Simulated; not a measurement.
# Si2HOClF at 2 levels of theory: results, times and hardware

Si2HOClF (SMILES O=[Si](Cl)[SiH]F) has 6 atoms, and is taken here as neutral and with spin multiplicity 2. A run at the r²SCAN-D4/def2-SVP level (87 basis functions) needed 1.4 s, on 2 threads of an Intel Xeon 6975P-C (Granite Rapids). Every run below took under ten seconds.

Neighbour distances include: Si–Cl 2.03 Å, Si–Si 2.25 Å, Si–F 1.62 Å, Si–O 1.51 Å. Single points, run with an electronic-structure code. Settings: unrestricted. Each one ran with 2 threads of an Intel Xeon 6975P-C (Granite Rapids).

| Method | Basis | Energy (hartree) | Wall time | Notes |
| --- | --- | --- | --- | --- |
| r²SCAN-D4 | def2-SVP (87 functions) | −1214.28490 | 1.4 s | no search from other starts |
| HF | STO-3G (38 functions) | −1198.23376 | 0.70 s |  |

No cost ratio is given, since the runs differ in settings. ⟨S²⟩ of the unrestricted determinant reaches 1.21, against 0.75 for a pure spin state.

The r²SCAN-D4/def2-SVP run was launched with `dft run input.yaml --threads 2 --pin off --max-ram 4350MiB --events-out events.jsonl --progress --plain --runs-dir runs`.

Times are wall-clock times, each measured once on a host shared with other jobs, which makes it rough. The times of the program are those of a development build of December 2026. Unless noted, its times include a search for a lower state from other starts. Results belong to these settings; their convergence is not shown here.
